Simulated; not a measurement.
# What PBE and CCSD(T) cost for C3H7AlOSi

C3H7AlOSi has 13 atoms, and is taken here as neutral and with spin multiplicity 1. A run at the CCSD(T)/def2-TZVPP level (306 basis functions) finished in 15 min, on 4 threads of an Arm Neoverse V1.

Neighbour distances include: Al–O 1.99 Å, Si–C 1.83 to 1.93 Å, Al–C 2.00 Å, C–O 1.23 Å. Single points, run with an electronic-structure code. Hardware for each run: 4 threads of an Arm Neoverse V1.

| Method | Basis | Energy (hartree) | Correlation energy (hartree) | HOMO–LUMO gap (eV) | Dipole (D) | Wall time | Notes |
| --- | --- | --- | --- | --- | --- | --- | --- |
| PBE-D4 | def2-TZVPP (306 functions) | −725.21259 | – | 2.06 | 3.70 | 4.0 s | also forces |
| r²SCAN-D4 | def2-TZVPP (306 functions) | −725.57104 | – | 2.42 | 3.92 | 8.5 s | also forces |
| PBE0-D4 | def2-TZVPP (306 functions) | −725.27442 | – | 4.31 | – | 5.5 s |  |
| ωB97M-V | def2-TZVPP (306 functions) | −725.61532 | – | 8.73 | 4.19 | 19 s | also forces |
| ωB97X-V | def2-TZVPP (306 functions) | −725.58757 | – | 8.97 | – | 14 s |  |
| B2PLYP | def2-TZVPP (306 functions) | −725.33789 | – | – | – | 10 s | 14 frozen orbitals |
| MP2 | def2-QZVPP (578 functions) | −724.45264 | −0.96797 | – | – | 48 s | 14 frozen orbitals |
| CCSD(T) | def2-TZVPP (306 functions) | −724.46033 | −1.00053 | – | – | 15 min | 14 frozen orbitals |

At the same numerical settings on the same kind of machine, r²SCAN-D4/def2-TZVPP took about 2.1 times as long as PBE-D4/def2-TZVPP, and ωB97M-V/def2-TZVPP about 4.7 times. No ratio to PBE-D4/def2-TZVPP is drawn for the other higher levels, since the runs differ in settings.

The CCSD(T)/def2-TZVPP run was launched with `dft run in.yaml --threads 4 --pin off --events-out ev --progress --plain --max-ram 10444MiB`.

Times are wall-clock times, each measured once on a shared host, where other jobs can slow it. The program was a development build of December 2026, and later builds may differ in speed. Unless noted, its times include a search for a lower state from other starts. Results belong to these settings; their convergence is not shown here.
